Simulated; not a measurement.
The cost of calculations on Zn36NHO35

The system is a supercell of composition Zn36NHO35. A run at the HSE06 level (73 atoms, 1×1×1 k mesh) needed 2.0 min, on 8 threads of an Arm Neoverse V2, building on an earlier run. Every run below took under five minutes.

Cell: 73 atoms, edges of 9.840, 9.840 and 10.588 Å, angles of 90°, 90° and 120°, 12.16 Å³ per atom. Single points with forces, run with an electronic-structure code. Settings: no spin polarisation. Each one ran with 8 threads of an Arm Neoverse V2.

Method  Basis                         k mesh         Gap (eV)  Largest force (eV/Å)  Wall time  Notes
PBE     PAW (an earlier set), 420 eV  2×2×2 shifted  1.62      0.211                 79 s       started from an earlier run; also populations and analysis of states
r²SCAN  PAW (an earlier set), 500 eV  2×2×2 shifted  1.98      0.156                 1.9 min
HSE06   PAW (an earlier set), 420 eV  1×1×1          2.33      0.409                 2.0 min    started from an earlier run; also populations and analysis of states

No ratio to PBE is drawn for r²SCAN or HSE06, since the runs differ in settings.

The HSE06 run was launched with:
    dft run input.yaml --threads 8 --pin off --max-ram 19783MiB --backend cpu --events-out ev --progress --plain --runs-dir out

Each time is the wall time of a single run on a shared host, where other jobs can slow it. The times of the program are those of a development build of December 2026. Gaps lie between the cell's highest filled and lowest empty level on the k mesh. The 1×1×1 mesh is coarse, and a denser one would cost more. Results belong to these settings; their convergence is not shown here.
